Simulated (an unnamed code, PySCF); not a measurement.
# What BLYP and CCSD(T) cost for C3H5NO

C3H5NO (SMILES CC(O)C#N) has 10 atoms, and is taken here as neutral and with spin multiplicity 1. A run at the CCSD(T)/def2-TZVPP level (225 basis functions) needed 2.7 min in the unnamed code, on 2 threads of an Arm Neoverse V1.

Neighbour distances include: C–O 1.41 Å, C–N 1.15 Å, C–C 1.47 to 1.51 Å, O–H 0.96 Å. Single points, computed with the unnamed code. Each one ran with 2 threads of an Arm Neoverse V1.

| Method | Basis | Energy (hartree) | Correlation energy (hartree) | HOMO–LUMO gap (eV) | Dipole (D) | Wall time | Notes |
| --- | --- | --- | --- | --- | --- | --- | --- |
| BLYP-D4 | def2-TZVPP (225 functions) | −247.31683 | – | 6.27 | – | 2.8 s |  |
| revPBE-D4 | def2-TZVPP (225 functions) | −247.32744 | – | 6.32 | – | 2.8 s |  |
| B97M-V | def2-TZVPP (225 functions) | −247.34849 | – | 7.14 | – | 13 s |  |
| r²SCAN-D4 | def2-TZVPP (225 functions) | −247.23976 | – | 7.00 | 3.12 | 6.5 s | also forces |
| CAM-B3LYP-D4 | def2-TZVPP (225 functions) | −247.27144 | – | 11.48 | – | 4.1 s |  |
| HSE06-D4 | def2-TZVPP (225 functions) | −247.08214 | – | 8.24 | – | 3.9 s |  |
| PBE0-D4 | def2-TZVPP (225 functions) | −247.09544 | – | 9.03 | – | 3.4 s |  |
| PBE-QIDH | def2-TZVPP (225 functions) | −247.05522 | – | – | – | 7.5 s | 5 frozen orbitals |
| MP2 | def2-QZVPP (435 functions) | −246.90413 | −0.98188 | – | – | 30 s | 5 frozen orbitals |
| RPA@PBE | def2-TZVPP (225 functions) | −247.30956 | −1.44743 | – | – | 7.5 s | 5 frozen orbitals |
| CCSD(T) | def2-TZVPP (225 functions) | −246.89371 | −0.98220 | – | – | 2.7 min | 5 frozen orbitals |

With matching settings and hardware, PBE-QIDH/def2-TZVPP took about 2.7 times as long as BLYP-D4/def2-TZVPP, RPA@PBE/def2-TZVPP about 2.7 times and CCSD(T)/def2-TZVPP about 60 times. No ratio to BLYP-D4/def2-TZVPP is drawn for r²SCAN-D4/def2-TZVPP or MP2/def2-QZVPP, since the runs differ in settings.

Another geometry was used too. Neighbour distances include: C–O 1.41 Å, C–N 1.15 Å, C–C 1.47 to 1.52 Å, O–H 0.96 Å. NMR calculations, run with PySCF 2.14.0 (with in-house routines). Settings: pcSseg-2 (250 functions); density fitting. Hardware for each run: 1 thread of an Arm Neoverse N1.

| Method | Mean C shielding (ppm) | Mean H shielding (ppm) | HOMO–LUMO gap (eV) |
| --- | --- | --- | --- |
| KT3 | 113.9 | 29.75 | 6.35 |
| B97-2 | 113.7 | 29.75 | 8.57 |

The CCSD(T)/def2-TZVPP run was launched with `dft run in.yaml --threads 2 --pin off --events-out ev --progress --plain --max-ram 4352MiB`.

Times are wall-clock times, each measured once on a shared host, where other jobs can slow it. The times of the unnamed code are those of a development build of December 2026. Unless noted, its times include a search for a lower state from other starts. The results hold for the settings shown, and need not be converged.
